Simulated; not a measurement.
# Timings for C7H8OSi: r²SCAN, CCSD(T) and more

C7H8OSi (SMILES O[SiH]1Cc2ccccc21) has 17 atoms, and is taken here as neutral and with spin multiplicity 1. A run at the CCSD(T)/def2-SVP level (170 basis functions) needed 21 s, on 8 threads of an Intel Xeon Platinum 8488C (Sapphire Rapids). Every run below took under a minute.

Neighbour distances include: Si–O 1.66 Å, Si–C 1.87 to 1.91 Å, C–C 1.39 to 1.52 Å, Si–H 1.49 Å. Single points, computed with an electronic-structure code. Each one ran with 8 threads of an Intel Xeon Platinum 8488C (Sapphire Rapids).

| Method | Basis | Energy (hartree) | Correlation energy (hartree) | HOMO–LUMO gap (eV) | Dipole (D) | Wall time | Notes |
| --- | --- | --- | --- | --- | --- | --- | --- |
| PBE0 | def2-SVPD (251 functions) | −635.46226 | – | 6.32 | 1.79 | 3.9 s | also forces |
| MP2 | def2-TZVPP (402 functions) | −635.17084 | −1.46211 | – | – | 7.2 s | 13 frozen orbitals |
| CCSD(T) | def2-SVP (170 functions) | −634.50789 | −1.29474 | – | – | 21 s | 13 frozen orbitals |

No ratio to PBE0/def2-SVPD is drawn for MP2/def2-TZVPP or CCSD(T)/def2-SVP, since the runs differ in settings.

Another geometry was used too. Neighbour distances include: Si–O 1.63 Å, Si–C 1.90 to 1.93 Å, C–C 1.38 to 1.51 Å, Si–H 1.45 Å. Single point, computed with an electronic-structure code. Settings: def2-SVP (170 functions); no search from other starts. r²SCAN-D4 took 1.2 s on 8 threads of an Intel Xeon Platinum 8488C (Sapphire Rapids). Result: energy −635.73460 hartree, HOMO–LUMO gap 4.91 eV.

The CCSD(T)/def2-SVP run was launched with `dft run input.yaml --threads 8 --pin off --max-ram 13920MiB --events-out events.jsonl --progress --plain --runs-dir runs`.

Times are wall-clock times, each measured once on a shared host, where other jobs can slow it. The program was a development build of December 2026, and later builds may differ in speed. Unless noted, its times include a search for a lower state from other starts. Results belong to these settings; their convergence is not shown here.
